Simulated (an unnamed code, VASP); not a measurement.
# TiHgS3 at 2 levels of theory: results, times and hardware

The system is a crystal of composition TiHgS3. A relaxation of cell and atoms at the r²SCAN+rVV10 level (5 atoms, 6×6×6 k mesh) took 27 s in the unnamed code, on 2 threads of an Arm Neoverse V2.

Starting cell: 5 atoms, space group Pm-3m, edges of 4.826 Å, angles of 90°, 22.47 Å³ per atom. Relaxation of cell and atoms, computed with the unnamed code. Settings: plane waves to 500 eV with PAW; a 6×6×6 k mesh; no spin polarisation. r²SCAN+rVV10 took 27 s on 2 threads of an Arm Neoverse V2. Result: relaxed volume 22.58 Å³/atom, no gap.

Another cell: 5 atoms, space group Pm-3m, edges of 4.635 Å, angles of 90°, 19.91 Å³ per atom. Single point, computed with VASP 6.6.1. Settings: plane waves to 500 eV with PAW (Hg, S, Ti_sv); a 4×4×4 k mesh; no spin polarisation; LDA. Result: no gap, pressure 0.2 GPa.

A busy host probably lengthened the run of LDA.

The r²SCAN+rVV10 run was launched with `dft run input.yaml --threads 2 --pin off --max-ram 2211MiB --backend cpu --events-out ev --progress --plain --runs-dir out`.

Times are wall-clock times, each measured once on a shared host, where other jobs can slow it. The unnamed code was a development build of December 2026, and later builds may differ in speed. Some runs may not have reached the lowest state. Results belong to these settings; their convergence is not shown here.
